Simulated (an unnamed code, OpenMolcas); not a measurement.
# Si2H3F3 at 11 levels of theory: results, times and hardware

Si2H3F3 has 8 atoms, and is taken here with a charge of +1 and with spin multiplicity 2. A run at the CCSD(T)/cc-pVDZ level (93 basis functions) took 2.0 min in the unnamed code, on 1 thread of an Arm Neoverse V2.

Neighbour distances: Si–Si 2.33 Å, Si–F 1.58 Å, Si–H 1.48 Å. Single points, run with the unnamed code. Settings: cc-pVDZ (93 functions); unrestricted. Each one ran with 1 thread of an Arm Neoverse V2.

| Method | Energy (hartree) | Correlation energy (hartree) | Wall time | Notes |
| --- | --- | --- | --- | --- |
| PBE | −879.48246 | – | 17 s |  |
| SVWN5 | −875.83425 | – | 8.7 s |  |
| r²SCAN | −879.89222 | – | 38 s |  |
| HF | −877.68845 | – | 6.9 s |  |
| B3LYP | −880.09752 | – | 19 s |  |
| PBE0 | −879.53066 | – | 26 s |  |
| ωB97M-V | −879.94119 | – | 2.5 min |  |
| B2PLYP | −879.59344 | – | 22 s | 13 frozen orbitals |
| MP2 | −878.43368 | −0.74523 | 7.8 s | 13 frozen orbitals |
| RPA@PBE | −878.79051 | −1.17610 | 26 s | 13 frozen orbitals |
| CCSD(T) | −878.47950 | −0.79105 | 2.0 min | 13 frozen orbitals |

No ratio to PBE is drawn for the higher levels, because of different settings or searches for a lower state. MP2 gives 94 % of the correlation energy of CCSD(T).

The geometry is the same as above. Single points, computed with OpenMolcas 26.06. Settings: cc-pVDZ (93 functions); unrestricted. Hardware for each run: 1 thread of an Arm Neoverse V2.

| Method | Energy (hartree) |
| --- | --- |
| PBE | −879.48246 |
| r²SCAN | −879.89224 |
| HF | −877.68845 |
| PBE0 | −879.53065 |

The CCSD(T) run was launched with `dft run molecule.yaml --threads 1 --pin off --max-ram 3480MiB --events-out events.jsonl --progress --plain --runs-dir runs`.

Each time is the wall time of a single run on a host shared with other jobs, which makes it rough. The unnamed code was a development build of December 2026, and later builds may differ in speed. Unless noted, its times include a search for a lower state from other starts. Results belong to these settings; their convergence is not shown here.
